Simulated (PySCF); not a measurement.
# How long does PBE0 take for C11H12F?

C11H12F (SMILES F[c+]1cccccc1C1CCC1) has 24 atoms, and is taken here with a charge of +1 and with spin multiplicity 1. An NMR calculation at the PBE0/pcSseg-1 level (264 basis functions) finished in 3.1 min in PySCF, on 2 threads of an Intel Xeon at 2.5 GHz. Every run below took under five minutes.

Neighbour distances: C–F 1.31 Å, C–C 1.39 to 1.57 Å, C–H 1.09 to 1.10 Å. NMR calculations, computed with PySCF 2.14.0 (with in-house routines). Settings: pcSseg-1 (264 functions); density fitting. Hardware for each run: 2 threads of an Intel Xeon at 2.5 GHz.
- KT2: 2.6 min; mean C shielding 75.3 ppm, mean H shielding 25.80 ppm, HOMO–LUMO gap 2.96 eV
- PBE0 (also field gradients, a triplet excitation and fields on a grid): 3.1 min; mean C shielding 69.7 ppm, mean H shielding 25.78 ppm, HOMO–LUMO gap 4.76 eV

No cost ratio is given, since the runs differ in settings.

Times are wall-clock times, each measured once on a host shared with other jobs, which makes it rough. Results belong to these settings; their convergence is not shown here.
